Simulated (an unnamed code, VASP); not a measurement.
# Si10C10 at 3 levels of theory: results, times and hardware

The system is a slab of composition Si10C10. A run at the HSE06 level (20 atoms, 4×3×1 k mesh) took 10 min in VASP, on one NVIDIA H100 GPU and 4 MPI ranks on an AMD EPYC 7R13 (Zen 3).

Cell: 20 atoms, edges of 3.081, 4.357 and 26.863 Å, angles of 90°. Single points with forces and stress, run with VASP 6.6.1. Settings: plane waves to 520 eV with PAW (C, Si); no spin polarisation.

| Method | k mesh | Gap (eV) | Largest force (eV/Å) | Wall time | Hardware | Notes |
| --- | --- | --- | --- | --- | --- | --- |
| PBEsol | 6×4×1 | 0.29 | 0.029 | 7.0 min | 1 MPI rank, Intel Xeon 6975P-C (Granite Rapids) |  |
| HSE06 | 4×3×1 | 1.18 | 0.273 | 10 min | 1 × NVIDIA H100 + 4 MPI ranks, AMD EPYC 7R13 (Zen 3) | PRECFOCK = Fast |

No ratio is drawn from the two times, since the runs differ in hardware and settings. The time of HSE06 includes a first step with PBE, which took 56 s. A busy host probably lengthened the run of HSE06.

Another structure of this composition, at the start: 20 atoms, edges of 3.074, 5.040 and 25.536 Å, angles of 90°. Relaxation of the atoms, computed with the unnamed code. Further output: fields on a grid. Settings: plane waves to 500 eV with PAW (an earlier set); a 10×6×1 k mesh; no spin polarisation; r²SCAN+rVV10. Result: gap 1.76 eV.

Each step of the HSE06 run was launched with `mpirun -np 4 vasp_std > vasp.out`.

Times are wall-clock times, each measured once on a shared host, where other jobs can slow it. Other jobs may have used the GPU too. The unnamed code was a development build of December 2026. Gaps lie between the cell's highest filled and lowest empty level on the k mesh. Results belong to these settings; their convergence is not shown here.
